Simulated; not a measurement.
# Timings for C6H10NO: r²SCAN, CCSD(T) and more

C6H10NO (SMILES Cc1c[n+](C)c(C)o1) has 18 atoms, and is taken here with a charge of +1 and with spin multiplicity 1. A run at the CCSD(T)/def2-SVP level (162 basis functions) took 63 s, on 4 threads of an Arm Neoverse V2. Every run below took under five minutes.

Neighbour distances: C–O 1.31 to 1.37 Å, C–N 1.32 to 1.46 Å, C–C 1.35 to 1.47 Å, C–H 1.09 to 1.10 Å. Single points, run with an electronic-structure code. Hardware for each run: 4 threads of an Arm Neoverse V2.

| Method | Basis | Energy (hartree) | Correlation energy (hartree) | Wall time | Notes |
| --- | --- | --- | --- | --- | --- |
| MP2 | def2-TZVPP (388 functions) | −363.67674 | −1.40833 | 13 s | 8 frozen orbitals |
| CCSD(T) | def2-SVP (162 functions) | −363.12130 | −1.25884 | 63 s | 8 frozen orbitals |

No ratio is drawn from the two times, since the runs differ in settings.

Another geometry was used too. Neighbour distances: C–O 1.31 to 1.36 Å, C–N 1.33 to 1.44 Å, C–C 1.36 to 1.47 Å, C–H 1.07 to 1.09 Å. Single point, computed with an electronic-structure code. Settings: def2-SVP (162 functions); no search from other starts. r²SCAN-D4 took 2.3 s on 4 threads of an Arm Neoverse V2. Result: energy −363.92751 hartree.

The CCSD(T)/def2-SVP run was launched with `dft run input.yaml --threads 4 --pin off --max-ram 7830MiB --events-out events.jsonl --progress --plain --runs-dir runs`.

Times are wall-clock times, each measured once on a shared host, where other jobs can slow it. The program was a development build of December 2026, and later builds may differ in speed. Unless noted, its times include a search for a lower state from other starts. The results hold for the settings shown, and need not be converged.
